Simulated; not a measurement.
# BNH2SF: results and run times by method

BNH2SF (SMILES FBN[S]) has 6 atoms, and is taken here as neutral and with spin multiplicity 2. A run at the MP2/def2-TZVPP level (163 basis functions) needed 12 s, on 1 thread of an Arm Neoverse V1.

Neighbour distances include: N–S 1.68 Å, B–F 1.33 Å, B–N 1.43 Å, N–H 1.02 Å. Single points, computed with an electronic-structure code. Settings: unrestricted. Hardware for each run: 1 thread of an Arm Neoverse V1.

| Method | Basis | Energy (hartree) | Correlation energy (hartree) | Dipole (D) | Wall time | Notes |
| --- | --- | --- | --- | --- | --- | --- |
| PBE0 | def2-TZVPD (178 functions) | −578.65106 | – | 0.88 | 14 s | also forces |
| MP2 | def2-TZVPP (163 functions) | −578.12920 | −0.69716 | – | 12 s | 8 frozen orbitals |
| CCSD(T) | def2-SVP (70 functions) | −577.65648 | −0.58401 | – | 9.9 s | 8 frozen orbitals |

No ratio to PBE0/def2-TZVPD is drawn for MP2/def2-TZVPP or CCSD(T)/def2-SVP, since the runs differ in settings.

Another geometry was used too. Neighbour distances include: N–S 1.66 Å, B–F 1.32 Å, B–N 1.41 Å, N–H 1.02 Å. Single point, computed with an electronic-structure code. Settings: def2-SVP (70 functions); unrestricted; no search from other starts. r²SCAN-D4 took 3.0 s on 1 thread of an Arm Neoverse V1. Result: energy −578.51139 hartree.

The MP2/def2-TZVPP run was launched with `dft run input.yaml --threads 1 --pin off --max-ram 2610MiB --events-out events.jsonl --progress --plain --runs-dir runs`.

Each time is the wall time of a single run on a host shared with other jobs, which makes it rough. The program was a development build of December 2026, and later builds may differ in speed. Unless noted, its times include a search for a lower state from other starts. Results belong to these settings; their convergence is not shown here.
